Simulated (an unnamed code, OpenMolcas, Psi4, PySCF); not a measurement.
CF at 14 levels of theory: results, times and hardware

CF has 2 atoms, and is taken here with a charge of +2 and with spin multiplicity 2. A run at the CCSD(T)/aug-cc-pVTZ level (92 basis functions) finished in 9.9 s in the unnamed code, on 1 thread of an Arm Neoverse V2.

Neighbour distances: C–F 1.15 Å. Single points, computed with the unnamed code. Settings: aug-cc-pVTZ (92 functions); unrestricted. Each one ran with 1 thread of an Arm Neoverse V2.

Method   Energy (hartree)  Correlation energy (hartree)  Wall time  Notes
PBE      −136.40805        –                             2.3 s
revPBE   −136.51473        –                             2.2 s
r²SCAN   −136.48552        –                             4.2 s
HF       −135.98363        –                             1.5 s
HSE06    −136.39469        –                             2.9 s
PBE0     −136.40011        –                             2.5 s
ωB97M-V  −136.51400        –                             12 s
B2PLYP   −136.46864        –                             4.5 s      2 frozen orbitals
MP2      −136.31598        −0.33234                      1.6 s      2 frozen orbitals
RPA@PBE  −136.48108        −0.52671                      3.6 s      2 frozen orbitals
CCSD(T)  −136.33082        −0.34718                      9.9 s      2 frozen orbitals

No ratio to PBE is drawn for the higher levels, because of different settings or searches for a lower state. MP2 gives 96 % of the correlation energy of CCSD(T).

The geometry is the same as above. Single points, computed with Psi4 1.11. Settings: aug-cc-pVTZ (92 functions); unrestricted. Each one ran with 1 thread of an Intel Xeon at 2.5 GHz (Skylake/Cascade Lake).

Method      Energy (hartree)  Correlation energy (hartree)  Notes
PBE         −136.40805        –
r²SCAN      −136.48551        –                             also forces
HF          −135.98363        –                             also forces
ωB97M-V     −136.51400        –
DSD-PBEP86  −136.35861        –                             2 frozen orbitals; density fitting for correlation
MP2         −136.31598        −0.33234                      2 frozen orbitals
MP3         −136.30204        −0.31841                      2 frozen orbitals
CCSD(T)     −136.33082        −0.34718                      2 frozen orbitals

MP2 gives 96 % of the correlation energy of CCSD(T).

The geometry is the same as above. Single points, run with PySCF 2.14.0. Settings: aug-cc-pVTZ (92 functions); unrestricted. Each one ran with 1 thread of an Arm Neoverse V2.

Method   Energy (hartree)  Correlation energy (hartree)  Notes
PBE      −136.40805        –
r²SCAN   −136.48552        –
PBE0     −136.40011        –
B2PLYP   −136.46864        –                             2 frozen orbitals
CCSD(T)  −136.33082        −0.34718                      2 frozen orbitals

The geometry is the same as above. Single points, computed with OpenMolcas 26.06. Settings: aug-cc-pVTZ (92 functions). Each one ran with 1 thread of an Arm Neoverse V1.

Method   Energy (hartree)  Notes
PBE      −136.40805        unrestricted
r²SCAN   −136.48552        unrestricted
HF       −135.98363        unrestricted
B3LYP    −136.53640        unrestricted
CCSD(T)  −136.33087        2 frozen orbitals; restricted open-shell

The CCSD(T) (unnamed code) run was launched with:
    dft run run.yaml --threads 1 --pin off --max-ram 3480MiB --events-out events.jsonl --progress --plain --runs-dir runs

Times are wall-clock times, each measured once on a shared host, where other jobs can slow it. The times of the unnamed code are those of a development build of December 2026. Unless noted, its times include a search for a lower state from other starts. Results belong to these settings; their convergence is not shown here.
